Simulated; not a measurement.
# How long does r²SCAN take for AlSiNH4ClF?

AlSiNH4ClF has 9 atoms, and is taken here as neutral and with spin multiplicity 1. A run at the r²SCAN-D4/def2-SVP level (102 basis functions) needed 1.9 s, on 2 threads of an Intel Xeon Platinum 8259CL (Cascade Lake). Every run below took under ten seconds.

Neighbour distances include: Al–Cl 2.04 Å, Al–Si 2.63 Å, Al–F 1.66 Å, Si–N 1.78 Å. Single points, computed with an electronic-structure code. Each run used 2 threads of an Intel Xeon Platinum 8259CL (Cascade Lake).

| Method | Basis | Energy (hartree) | Wall time | Notes |
| --- | --- | --- | --- | --- |
| r²SCAN-D4 | def2-SVP (102 functions) | −1148.66705 | 1.9 s | no search from other starts |
| HF | STO-3G (41 functions) | −1133.42615 | 0.26 s |  |

No ratio is drawn from the two times, since the runs differ in settings.

The r²SCAN-D4/def2-SVP run was launched with `dft run input.yaml --threads 2 --pin off --max-ram 4350MiB --events-out events.jsonl --progress --plain --runs-dir runs`.

Each time is the wall time of a single run on a host shared with other jobs, which makes it rough. The program was a development build of December 2026, and later builds may differ in speed. Unless noted, its times include a search for a lower state from other starts. The results hold for the settings shown, and need not be converged.
